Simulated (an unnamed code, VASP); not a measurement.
# Timings for Ni9Al3: r²SCAN

The system is a slab of composition Ni9Al3. A relaxation of the atoms at the r²SCAN level (12 atoms, 9×9×1 k mesh) took 1.9 min in the unnamed code, on 4 threads of an Intel Xeon 6975P-C (Granite Rapids).

Starting cell: 12 atoms, edges of 4.983, 4.983 and 18.068 Å, angles of 90°, 90° and 120°. Relaxation of the atoms, computed with the unnamed code. Further output: fields on a grid. Settings: plane waves to 500 eV with PAW (an earlier set); a 9×9×1 k mesh; no spin polarisation. r²SCAN took 1.9 min on 4 threads of an Intel Xeon 6975P-C (Granite Rapids). Result: no gap.

Another structure of this composition, at the start: 12 atoms, edges of 5.041, 5.041 and 18.116 Å, angles of 90°, 90° and 120°. Relaxation of the atoms, computed with VASP 6.6.1. Settings: plane waves to 520 eV with PAW (Al, Ni); a 9×9×1 k mesh; no spin polarisation; PBE. Result: no gap.

The r²SCAN run was launched with `dft run input.yaml --threads 4 --pin off --max-ram 10240MiB --backend cpu --events-out ev --progress --plain --runs-dir out`.

Each time is the wall time of a single run on a shared host, where other jobs can slow it. The unnamed code was a development build of December 2026, and later builds may differ in speed. The results hold for the settings shown, and need not be converged.
